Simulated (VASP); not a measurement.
# The cost of calculations on Sr2Cu3Bi2S2

The system is a crystal of composition Sr2Cu3Bi2S2. A run at the HSE06 level (9 atoms, 3×3×3 k mesh) took 78 min in VASP, with 1 MPI rank on an AMD EPYC (Zen 5).

Cell: 9 atoms, space group I4/mmm, edges of 4.356, 4.356 and 10.579 Å, angles of 78.1°, 78.1° and 90°, 21.34 Å³ per atom. Single points with forces and stress, run with VASP 6.6.1. Settings: no spin polarisation. Each run used 1 MPI rank on an AMD EPYC (Zen 5).

| Method | Basis | k mesh | Gap (eV) | Pressure (GPa) | Largest force (eV/Å) | Wall time | Notes |
| --- | --- | --- | --- | --- | --- | --- | --- |
| PBE | PAW (Bi_d, Cu, S, Sr_sv), 600 eV | 4×4×4 | none | 28.1 | 7.435 | 10 min |  |
| HSE06 | PAW (Bi_d, Cu, S, Sr_sv), 520 eV | 3×3×3 | none | 26.7 | 7.910 | 78 min | PRECFOCK = Fast |

No cost ratio is given, since the runs differ in settings. The forces show that the atoms are well away from equilibrium. The time of HSE06 includes a first step with PBE, which took 3.4 min.

Each step of the HSE06 run was launched with `mpirun -np 1 vasp_std > vasp.out`.

Each time is the wall time of a single run on a shared host, where other jobs can slow it. The 3×3×3 mesh is coarse, and a denser one would cost more. The results hold for the settings shown, and need not be converged.
